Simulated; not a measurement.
# How long does CCSD(T) take for C3H13HfNO3Si?

C3H13HfNO3Si has 22 atoms, and is taken here as neutral and with spin multiplicity 1. A run at the CCSD(T)/def2-TZVPP level took 38 s, on one NVIDIA H100 GPU and 4 threads of an AMD EPYC 7R13 (Zen 3).

Neighbour distances include: Hf–Si 3.38 Å, Hf–O 1.93 Å, Hf–N 2.07 Å, Si–N 1.73 Å. Single points, run with an electronic-structure code. Settings: def2-TZVPP; core potential. Each run used one NVIDIA H100 GPU and 4 threads of an AMD EPYC 7R13 (Zen 3).

| Method | Energy (hartree) | Dipole (D) | Wall time | Notes |
| --- | --- | --- | --- | --- |
| PBE-D4 | −739.89707 | 1.74 | 2.3 s | also forces |
| r²SCAN-D4 | −740.27821 | 1.72 | 2.6 s | also forces |
| B3LYP-D4 | −740.57580 | 1.68 | 2.6 s | also forces |
| PBE0-D4 | −739.91200 | 1.67 | 3.1 s | also forces |
| ωB97M-V | −740.22822 | 1.71 | 4.2 s | also forces |
| B2PLYP | −739.97102 | – | 3.8 s |  |
| MP2 | −738.95108 | – | 1.9 s |  |
| CCSD(T) | −739.08584 | – | 38 s |  |

No ratio to PBE-D4 is drawn for the higher levels, because of different settings or a GPU on a shared host.

Each time is the wall time of a single run on a host shared with other jobs, which makes it rough. Other jobs may have used the GPU too. The times of the program are those of a development build of December 2026. Unless noted, its times include a search for a lower state from other starts. The results hold for the settings shown, and need not be converged.
